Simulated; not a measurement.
# Na27SCl26 at 2 levels of theory: results, times and hardware

The system is a supercell of composition Na27SCl26 with a charge of −1 per cell. A run at the r²SCAN level (54 atoms, 2×2×2 k mesh) needed 2.7 min, on 1 thread of an Arm Neoverse V1.

Starting cell: 54 atoms, edges of 8.580 Å, angles of 90°, 11.70 Å³ per atom. Relaxation of the atoms, computed with an electronic-structure code. Further output: populations and field gradients. Settings: plane waves to 420 eV with PAW; a 2×2×2 k mesh; no spin polarisation. PBE took 3.1 min on 1 thread of an Arm Neoverse V1. Result: gap 2.42 eV.

Cell: 54 atoms, edges of 8.580 Å, angles of 90°, 11.70 Å³ per atom. Its atoms' positions may differ from those above. Single point with forces, stress, populations and field gradients, run with an electronic-structure code. Settings: plane waves to 500 eV with PAW; a 2×2×2 k mesh; no spin polarisation. r²SCAN took 2.7 min on 1 thread of an Arm Neoverse V1. Result: gap 2.90 eV, largest force 0.012 eV/Å.

The r²SCAN run was launched with `dft run input.yaml --threads 1 --pin off --max-ram 3072MiB --backend cpu --events-out ev --progress --plain --runs-dir out`.

Times are wall-clock times, each measured once on a host shared with other jobs, which makes it rough. The times of the program are those of a development build of December 2026. Gaps lie between the cell's highest filled and lowest empty level on the k mesh. Results belong to these settings; their convergence is not shown here.
